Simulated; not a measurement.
Timings for VPt3: PBE, r²SCAN and more

The system is a crystal of composition VPt3. A relaxation of cell and atoms at the r²SCAN level (4 atoms, 12×12×12 k mesh) finished in 8.1 min, on 1 thread of an Arm Neoverse V1. Every run below took under ten minutes.

Starting cell: 4 atoms, space group Pm-3m, edges of 3.870 Å, angles of 90°, 14.49 Å³ per atom. Relaxations of cell and atoms, run with an electronic-structure code. Further output: populations. Settings: a 12×12×12 k mesh; spin-polarised.

Method  Basis        Relaxed volume (Å³/atom)  Gap (eV)  Net moment (μB)  Wall time  Hardware
PBE     PAW, 420 eV  15.05                     none      1.29             1.9 min    1 thread, Intel Xeon at 2.8 GHz (Skylake/Cascade Lake)
PBEsol  PAW, 420 eV  14.49                     none      1.28             2.0 min    1 thread, Arm Neoverse V1
r²SCAN  PAW, 500 eV  14.82                     none      1.43             8.1 min    1 thread, Arm Neoverse V1

No ratio to PBE is drawn for r²SCAN, since the runs differ in hardware and settings.

The r²SCAN run was launched with:
    dft run input.yaml --threads 1 --pin off --max-ram 2560MiB --backend cpu --events-out ev --progress --plain --runs-dir out

Each time is the wall time of a single run on a host shared with other jobs, which makes it rough. The program was a development build of December 2026, and later builds may differ in speed. With spin, its times can include a search for a lower state. Some runs may not have reached the lowest state. Results belong to these settings; their convergence is not shown here.
